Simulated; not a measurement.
# GaSiH3F at 3 levels of theory: results, times and hardware

GaSiH3F (SMILES F[SiH2][GaH+]) has 6 atoms, and is taken here with a charge of +1 and with spin multiplicity 1. A run at the CCSD(T)/def2-TZVPP level (163 basis functions) finished in 32 s, on 2 threads of an Arm Neoverse V2. Every run below took under a minute.

Neighbour distances: Ga–Si 2.47 Å, Si–F 1.61 Å, Ga–H 1.56 Å, Si–H 1.48 Å. Single points, run with an electronic-structure code. Each run used 2 threads of an Arm Neoverse V2.

| Method | Basis | Energy (hartree) | Correlation energy (hartree) | HOMO–LUMO gap (eV) | Wall time | Notes |
| --- | --- | --- | --- | --- | --- | --- |
| PBE0 | def2-TZVPD (164 functions) | −2315.33532 | – | 5.98 | 3.9 s | also forces |
| CCSD(T) | def2-TZVPP (163 functions) | −2313.82114 | −0.60352 | – | 32 s | 15 frozen orbitals |

No ratio is drawn from the two times, since the runs differ in settings.

Another geometry was used too. Neighbour distances: Ga–Si 2.55 Å, Si–F 1.60 Å, Ga–H 1.66 Å, Si–H 1.46 Å. Single point, run with an electronic-structure code. Settings: def2-SVP (79 functions); no search from other starts. r²SCAN-D4 took 1.3 s on 2 threads of an Arm Neoverse V2. Result: energy −2315.23833 hartree, HOMO–LUMO gap 4.50 eV.

The CCSD(T)/def2-TZVPP run was launched with `dft run input.yaml --threads 2 --pin off --max-ram 4350MiB --events-out events.jsonl --progress --plain --runs-dir runs`.

Each time is the wall time of a single run on a shared host, where other jobs can slow it. The times of the program are those of a development build of December 2026. Unless noted, its times include a search for a lower state from other starts. Results belong to these settings; their convergence is not shown here.
